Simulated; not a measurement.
# CH4BFIn at 3 levels of theory: results, times and hardware

CH4BFIn (SMILES FB[CH2][InH+]) has 8 atoms, and is taken here with a charge of +1 and with spin multiplicity 1. A run at the CCSD(T)/def2-SVP level (88 basis functions) took 5.4 s, on 1 thread of an Intel Xeon 6975P-C (Granite Rapids). Every run below took under ten seconds.

Neighbour distances include: In–C 2.12 Å, B–F 1.35 Å, B–C 1.57 Å, In–H 1.68 Å. Single points, computed with an electronic-structure code. Settings: core potential. Hardware for each run: 1 thread of an Intel Xeon 6975P-C (Granite Rapids).

| Method | Basis | Energy (hartree) | Correlation energy (hartree) | Wall time | Notes |
| --- | --- | --- | --- | --- | --- |
| MP2 | def2-TZVPP (199 functions) | −354.18635 | −0.78095 | 3.9 s | 7 frozen orbitals |
| CCSD(T) | def2-SVP (88 functions) | −353.72465 | −0.52341 | 5.4 s | 7 frozen orbitals |

No ratio is drawn from the two times, since the runs differ in settings.

Another geometry was used too. Neighbour distances include: In–C 2.32 Å, B–F 1.33 Å, B–C 1.57 Å, In–H 1.81 Å. Single point, run with an electronic-structure code. Settings: def2-SVP (88 functions); no search from other starts; core potential. r²SCAN-D4 took 1.1 s on 1 thread of an Intel Xeon 6975P-C (Granite Rapids). Result: energy −354.95589 hartree, HOMO–LUMO gap 4.76 eV.

The CCSD(T)/def2-SVP run was launched with `dft run input.yaml --threads 1 --pin off --max-ram 2610MiB --events-out events.jsonl --progress --plain --runs-dir runs`.

Times are wall-clock times, each measured once on a shared host, where other jobs can slow it. The times of the program are those of a development build of December 2026. Unless noted, its times include a search for a lower state from other starts. Results belong to these settings; their convergence is not shown here.
